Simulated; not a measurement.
# Timings for C2HF3O: BLYP, CCSD(T) and more

C2HF3O (SMILES F[C]F.O=CF) has 7 atoms, and is taken here as neutral and with spin multiplicity 1. A run at the CCSD(T)/def2-SVPD level (140 basis functions) took 1.9 min, on 1 thread of an Intel Xeon at 2.5 GHz (Skylake/Cascade Lake). Every run below took under five minutes.

Neighbour distances: C–F 1.32 to 1.34 Å, C–O 1.17 Å, C–H 1.10 Å. No bond of normal length joins CHFO and CF2, which come within 2.23 Å. Single points, run with an electronic-structure code. Settings: def2-SVPD (140 functions). Each run used 1 thread of an Intel Xeon at 2.5 GHz (Skylake/Cascade Lake).
- BLYP-D3(BJ): 6.3 s; energy −451.10340 hartree
- HSE06-D3(BJ)-ATM: 6.0 s; energy −450.66266 hartree
- r²SCAN50: 11 s; energy −450.78300 hartree
- RPA@PBE (6 frozen orbitals): 14 s; energy −450.51446 hartree, correlation energy −1.54525 hartree
- CCSD(T) (6 frozen orbitals): 1.9 min; energy −450.12824 hartree, correlation energy −1.08151 hartree

On like hardware and at like settings, HSE06-D3(BJ)-ATM took about as long as BLYP-D3(BJ), and RPA@PBE about 2.3 times as long. No ratio to BLYP-D3(BJ) is drawn for CCSD(T), since the runs differ in settings.

The CCSD(T) run was launched with `dft run run.yaml --threads 1 --pin off --max-ram 2610MiB --events-out events.jsonl --progress --plain --runs-dir runs`.

Each time is the wall time of a single run on a shared host, where other jobs can slow it. The program was a development build of December 2026, and later builds may differ in speed. Unless noted, its times include a search for a lower state from other starts. Results belong to these settings; their convergence is not shown here.
